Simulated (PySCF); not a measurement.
# How long does CAM-B3LYP take for YN3H9?

YN3H9 has 13 atoms, and is taken here with a charge of +3 and with spin multiplicity 1. A run at the CAM-B3LYP level (118 basis functions) took 25 s in PySCF, on 2 threads of an Intel Xeon at 2.5 GHz (Skylake/Cascade Lake), building on an earlier run. Every run below took under a minute.

Neighbour distances: Y–N 2.36 Å, N–H 1.04 Å. Single points with forces, run with PySCF 2.14.0. Settings: Y def2-SVP with ECP28, N def2-SVP, H def2-SVP (118 functions); density fitting; started from an earlier run. Each one ran with 2 threads of an Intel Xeon at 2.5 GHz (Skylake/Cascade Lake).

| Method | Energy (hartree) | HOMO–LUMO gap (eV) | Wall time |
| --- | --- | --- | --- |
| BLYP | −206.73282 | 5.47 | 21 s |
| CAM-B3LYP | −206.72306 | 10.55 | 25 s |

No cost ratio is given, because of a start from an earlier run.

The CAM-B3LYP run was launched with `OMP_NUM_THREADS=2 python run.py`.

Each time is the wall time of a single run on a host shared with other jobs, which makes it rough. Results belong to these settings; their convergence is not shown here.
